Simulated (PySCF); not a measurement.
C3H12AlAs: results and run times by method

C3H12AlAs (SMILES CC[CH2][AlH2-][AsH3+]) has 17 atoms, and is taken here as neutral and with spin multiplicity 1. An NMR calculation at the PBE0/pcSseg-1 level (176 basis functions) took 21 s in PySCF, on 1 thread of an Arm Neoverse V2. Every run below took under a minute.

Neighbour distances include: Al–As 2.64 Å, Al–C 1.99 Å, C–C 1.52 to 1.53 Å, As–H 1.51 Å. NMR calculations, run with PySCF 2.14.0 (with in-house routines). Settings: pcSseg-1 (176 functions); density fitting. Each run used 1 thread of an Arm Neoverse V2.

Method  Mean C shielding (ppm)  Mean H shielding (ppm)  HOMO–LUMO gap (eV)  Wall time  Notes
PBE0    167.1                   29.11                   7.25                21 s       continuum solvent, water
WP04    153.0                   29.74                   6.11                20 s

No cost ratio is given, since the runs differ in settings.

Times are wall-clock times, each measured once on a host shared with other jobs, which makes it rough. Results belong to these settings; their convergence is not shown here.
